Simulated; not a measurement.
# What PBE and r²SCAN cost for Ti3InN

The system is a crystal of composition Ti3InN. A run at the r²SCAN level (5 atoms, 8×8×8 k mesh) needed 2.1 min, on 1 thread of an Arm Neoverse V2. Every run below took under five minutes.

Cell: 5 atoms, space group Pm-3m, edges of 4.200 Å, angles of 90°, 14.81 Å³ per atom. Single points with forces, stress, bands on a path, DOS, Bader charges and populations, run with an electronic-structure code. Settings: an 8×8×8 k mesh. Each one ran with 1 thread of an Arm Neoverse V2.

| Method | Basis | Gap (eV) | Pressure (GPa) | Net moment (μB) | Wall time | Notes |
| --- | --- | --- | --- | --- | --- | --- |
| PBE | PAW, 420 eV | none | 0.0 | – | 53 s | no spin polarisation |
| PBEsol | PAW, 420 eV | none | −5.6 | – | 53 s | no spin polarisation; also fields on a grid |
| r²SCAN | PAW, 500 eV | none | −1.8 | 0.81 | 2.1 min | spin-polarised; also fields on a grid |

No ratio to PBE is drawn for r²SCAN, since the runs differ in settings.

The r²SCAN run was launched with `dft run input.yaml --threads 1 --pin off --max-ram 2560MiB --backend cpu --events-out ev --progress --plain --runs-dir out`.

Each time is the wall time of a single run on a host shared with other jobs, which makes it rough. The program was a development build of December 2026, and later builds may differ in speed. With spin, its times can include a search for a lower state. Some runs may not have reached the lowest state. The results hold for the settings shown, and need not be converged.
